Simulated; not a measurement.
# C5H4F6: results and run times by method

C5H4F6 has 15 atoms, and is taken here with a charge of −1 and with spin multiplicity 2. A run at the revPBE0-D3(BJ)/def2-SVPD level (270 basis functions) took 15 s, on 4 threads of an AMD EPYC 7R13 (Zen 3). Every run below took under a minute.

Neighbour distances: C–F 1.33 to 1.37 Å, C–C 1.51 to 1.54 Å, C–H 1.09 Å. Single points with forces, run with an electronic-structure code. Settings: unrestricted.

| Method | Basis | Energy (hartree) | Wall time | Hardware | Notes |
| --- | --- | --- | --- | --- | --- |
| HF | pcseg-2 (386 functions) | −788.49800 | 24 s | 1 × NVIDIA H100 + 4 threads, AMD EPYC 7R13 (Zen 3) |  |
| revPBE0-D3(BJ) | def2-SVPD (270 functions) | −791.03530 | 15 s | 4 threads, AMD EPYC 7R13 (Zen 3) | no search from other starts |

No ratio is drawn from the two times, since the runs differ in hardware and settings.

The revPBE0-D3(BJ)/def2-SVPD run was launched with `dft run in.yaml --threads 4 --pin off --events-out ev --progress --plain --max-ram 66560MiB --backend cpu`.

Times are wall-clock times, each measured once on a shared host, where other jobs can slow it. Other jobs may have used the GPU too. The program was a development build of December 2026, and later builds may differ in speed. Unless noted, its times include a search for a lower state from other starts. Results belong to these settings; their convergence is not shown here.
